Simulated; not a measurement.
# The cost of calculations on CH5F2N2O

CH5F2N2O (SMILES [NH3+]C(F)(F)NO) has 11 atoms, and is taken here with a charge of +1 and with spin multiplicity 1. A run at the r²SCAN-D4/def2-SVP level (109 basis functions) needed 2.2 s, on 2 threads of an Arm Neoverse V1. Every run below took under ten seconds.

Neighbour distances include: C–F 1.33 to 1.35 Å, N–O 1.43 Å, C–N 1.40 to 1.52 Å, O–H 0.97 Å. Single points, computed with an electronic-structure code. Each run used 2 threads of an Arm Neoverse V1.

| Method | Basis | Energy (hartree) | Wall time | Notes |
| --- | --- | --- | --- | --- |
| r²SCAN-D4 | def2-SVP (109 functions) | −424.68696 | 2.2 s | no search from other starts |
| HF | STO-3G (35 functions) | −417.49024 | 0.22 s |  |

No ratio is drawn from the two times, since the runs differ in settings.

The r²SCAN-D4/def2-SVP run was launched with `dft run input.yaml --threads 2 --pin off --max-ram 4350MiB --events-out events.jsonl --progress --plain --runs-dir runs`.

Times are wall-clock times, each measured once on a shared host, where other jobs can slow it. The program was a development build of December 2026, and later builds may differ in speed. Unless noted, its times include a search for a lower state from other starts. The results hold for the settings shown, and need not be converged.
